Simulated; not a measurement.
# How long does CCSD(T) take for CB3?

CB3 has 4 atoms, and is taken here with a charge of +1 and with spin multiplicity 1. A run at the CCSD(T)/def2-TZVPP level (124 basis functions) took 2.2 s, on 4 threads of an Arm Neoverse V2, building on an earlier run.

Neighbour distances: B–C 1.42 Å, B–B 1.65 to 1.81 Å. Single points, computed with an electronic-structure code. Hardware for each run: 4 threads of an Arm Neoverse V2.
- PBE-D4 (def2-TZVP, 124 functions; no search from other starts; started from an earlier run): 0.40 s; energy −111.92683 hartree, HOMO–LUMO gap 2.54 eV
- r²SCAN-D4 (def2-TZVP, 124 functions; no search from other starts; started from an earlier run): 0.85 s; energy −112.01064 hartree, HOMO–LUMO gap 2.81 eV
- PBE0-D4 (def2-TZVP, 124 functions): 0.45 s; energy −111.92513 hartree, HOMO–LUMO gap 4.26 eV
- CCSD(T) (def2-TZVPP, 124 functions; 4 frozen orbitals; no search from other starts; started from an earlier run): 2.2 s; energy −111.79979 hartree, correlation energy −0.45271 hartree

No ratio to PBE-D4/def2-TZVP is drawn for r²SCAN-D4/def2-TZVP, PBE0-D4/def2-TZVP or CCSD(T)/def2-TZVPP, because of different settings or a start from an earlier run.

The CCSD(T)/def2-TZVPP run was launched with `dft run in.yaml --threads 4 --pin off --events-out ev --progress --plain --max-ram 3916MiB`.

Times are wall-clock times, each measured once on a shared host, where other jobs can slow it. The times of the program are those of a development build of December 2026. Unless noted, its times include a search for a lower state from other starts. The results hold for the settings shown, and need not be converged.
